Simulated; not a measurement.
# What HF and r²SCAN cost for CH4CaSn

CH4CaSn has 7 atoms, and is taken here as neutral and with spin multiplicity 1. A run at the r²SCAN-D4/def2-SVP level (84 basis functions) needed 3.6 s, on 1 thread of an Arm Neoverse V1. Every run below took under ten seconds.

Neighbour distances: Ca–Sn 2.74 Å, Sn–C 2.29 Å, Sn–H 1.87 Å, C–H 1.09 to 1.10 Å. Single points, computed with an electronic-structure code. Each one ran with 1 thread of an Arm Neoverse V1.

| Method | Basis | Energy (hartree) | Wall time | Notes |
| --- | --- | --- | --- | --- |
| r²SCAN-D4 | def2-SVP (84 functions) | −932.24420 | 3.6 s | no search from other starts; core potential |
| HF | STO-3G (49 functions) | −6672.92401 | 0.72 s |  |

No cost ratio is given, since the runs differ in settings.

The r²SCAN-D4/def2-SVP run was launched with `dft run input.yaml --threads 1 --pin off --max-ram 2610MiB --events-out events.jsonl --progress --plain --runs-dir runs`.

Each time is the wall time of a single run on a shared host, where other jobs can slow it. The program was a development build of December 2026, and later builds may differ in speed. Unless noted, its times include a search for a lower state from other starts. Results belong to these settings; their convergence is not shown here.
